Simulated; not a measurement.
# How long does r²SCAN take for ScSiH3OCl2?

ScSiH3OCl2 has 8 atoms, and is taken here as neutral and with spin multiplicity 1. A run at the r²SCAN-D4/def2-SVP level (114 basis functions) needed 1.7 s, on 2 threads of an Intel Xeon 6975P-C (Granite Rapids). Every run below took under ten seconds.

Neighbour distances include: Sc–Cl 2.29 Å, Sc–Si 2.67 Å, Sc–O 2.39 Å, Si–H 1.52 Å. Single points, run with an electronic-structure code. Each one ran with 2 threads of an Intel Xeon 6975P-C (Granite Rapids).

| Method | Basis | Energy (hartree) | HOMO–LUMO gap (eV) | Wall time | Notes |
| --- | --- | --- | --- | --- | --- |
| r²SCAN-D4 | def2-SVP (114 functions) | −2047.05312 | 0.39 | 1.7 s | no search from other starts |
| HF | STO-3G (53 functions) | −2022.73805 | – | 0.28 s |  |

No ratio is drawn from the two times, since the runs differ in settings.

The r²SCAN-D4/def2-SVP run was launched with `dft run input.yaml --threads 2 --pin off --max-ram 5220MiB --events-out events.jsonl --progress --plain --runs-dir runs`.

Each time is the wall time of a single run on a host shared with other jobs, which makes it rough. The times of the program are those of a development build of December 2026. Unless noted, its times include a search for a lower state from other starts. The results hold for the settings shown, and need not be converged.
